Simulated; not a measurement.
# C6H5NO3: results and run times by method

C6H5NO3 (SMILES C=CC1OC(=O)OC1C#N) has 15 atoms, and is taken here as neutral and with spin multiplicity 1. A run at the CCSD(T)/def2-SVP level (165 basis functions) finished in 3.3 min, on 2 threads of an Arm Neoverse V1.

Neighbour distances: C–O 1.19 to 1.43 Å, C–N 1.17 Å, C–C 1.34 to 1.57 Å, C–H 1.10 to 1.11 Å. Single points, computed with an electronic-structure code. Each run used 2 threads of an Arm Neoverse V1.
- MP2 (def2-TZVPP, 380 functions; 10 frozen orbitals): 50 s; energy −511.13895 hartree, correlation energy −1.81655 hartree
- CCSD(T) (def2-SVP, 165 functions; 10 frozen orbitals): 3.3 min; energy −510.29847 hartree, correlation energy −1.57187 hartree

No cost ratio is given, since the runs differ in settings.

Another geometry was used too. Neighbour distances: C–O 1.18 to 1.41 Å, C–N 1.14 Å, C–C 1.32 to 1.57 Å, C–H 1.07 to 1.10 Å. Single point, computed with an electronic-structure code. Settings: def2-SVP (165 functions); no search from other starts. r²SCAN-D4 took 5.4 s on 2 threads of an Arm Neoverse V1. Result: energy −511.36900 hartree, HOMO–LUMO gap 6.07 eV.

The CCSD(T)/def2-SVP run was launched with `dft run input.yaml --threads 2 --pin off --max-ram 5220MiB --events-out events.jsonl --progress --plain --runs-dir runs`.

Each time is the wall time of a single run on a shared host, where other jobs can slow it. The times of the program are those of a development build of December 2026. Unless noted, its times include a search for a lower state from other starts. Results belong to these settings; their convergence is not shown here.
